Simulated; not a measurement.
# C5H8OS: results and run times by method

C5H8OS (SMILES O=CC1(S)CCC1) has 15 atoms, and is taken here as neutral and with spin multiplicity 1. A run at the CCSD(T)/def2-SVP level (142 basis functions) finished in 52 s, on 2 threads of an Arm Neoverse V2. Every run below took under a minute.

Neighbour distances include: C–S 1.82 Å, C–O 1.20 Å, C–C 1.51 to 1.55 Å, S–H 1.35 Å. Single points, computed with an electronic-structure code. Hardware for each run: 2 threads of an Arm Neoverse V2.
- MP2 (def2-TZVPP, 340 functions; 11 frozen orbitals): 18 s; energy −667.70309 hartree, correlation energy −1.23899 hartree
- CCSD(T) (def2-SVP, 142 functions; 11 frozen orbitals): 52 s; energy −667.12326 hartree, correlation energy −1.09966 hartree

No ratio is drawn from the two times, since the runs differ in settings.

Another geometry was used too. Neighbour distances include: C–S 1.84 Å, C–O 1.20 Å, C–C 1.50 to 1.54 Å, S–H 1.33 Å. Single point, run with an electronic-structure code. Settings: def2-SVP (142 functions); no search from other starts. r²SCAN-D4 took 3.3 s on 2 threads of an Arm Neoverse V2. Result: energy −668.21693 hartree, HOMO–LUMO gap 4.25 eV.

The CCSD(T)/def2-SVP run was launched with `dft run input.yaml --threads 2 --pin off --max-ram 5220MiB --events-out events.jsonl --progress --plain --runs-dir runs`.

Times are wall-clock times, each measured once on a host shared with other jobs, which makes it rough. The program was a development build of December 2026, and later builds may differ in speed. Unless noted, its times include a search for a lower state from other starts. The results hold for the settings shown, and need not be converged.
